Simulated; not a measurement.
# Timings for B63N63: PBE, HSE06 and more

The system is a supercell of composition B63N63 with a charge of −1 per cell. A run at the HSE06 level (126 atoms, 1×1×1 shifted k mesh) finished in 99 s, on one NVIDIA H100 GPU and 4 threads of an AMD EPYC 7R13 (Zen 3), building on an earlier run. Every run below took under five minutes.

Cell: 126 atoms, edges of 9.953, 9.953 and 12.991 Å, angles of 90°, 90° and 120°, 8.85 Å³ per atom. Single points with forces, run with an electronic-structure code. Settings: spin-polarised; total moment held. Each one ran with one NVIDIA H100 GPU and 4 threads of an AMD EPYC 7R13 (Zen 3).

| Method | Basis | k mesh | Gap (eV) | Largest force (eV/Å) | Net moment (μB) | Wall time | Notes |
| --- | --- | --- | --- | --- | --- | --- | --- |
| PBE | PAW (an earlier set), 420 eV | 2×2×2 shifted | 1.23 | 0.067 | 1.00 | 43 s | started from an earlier run; also populations, field gradients and analysis of states |
| r²SCAN | PAW (an earlier set), 500 eV | 1×1×1 shifted | 1.95 | 0.210 | 1.00 | 17 s |  |
| HSE06 | PAW (an earlier set), 420 eV | 1×1×1 shifted | 3.10 | 0.290 | 1.00 | 99 s | started from an earlier run; also populations, field gradients and analysis of states |

No ratio to PBE is drawn for r²SCAN or HSE06, since the runs differ in settings.

Times are wall-clock times, each measured once on a host shared with other jobs, which makes it rough. Other jobs may have used the GPU too. The times of the program are those of a development build of December 2026. With spin, its times can include a search for a lower state. Gaps lie between the cell's highest filled and lowest empty level on the k mesh. The 1×1×1 mesh is coarse, and a denser one would cost more. Results belong to these settings; their convergence is not shown here.
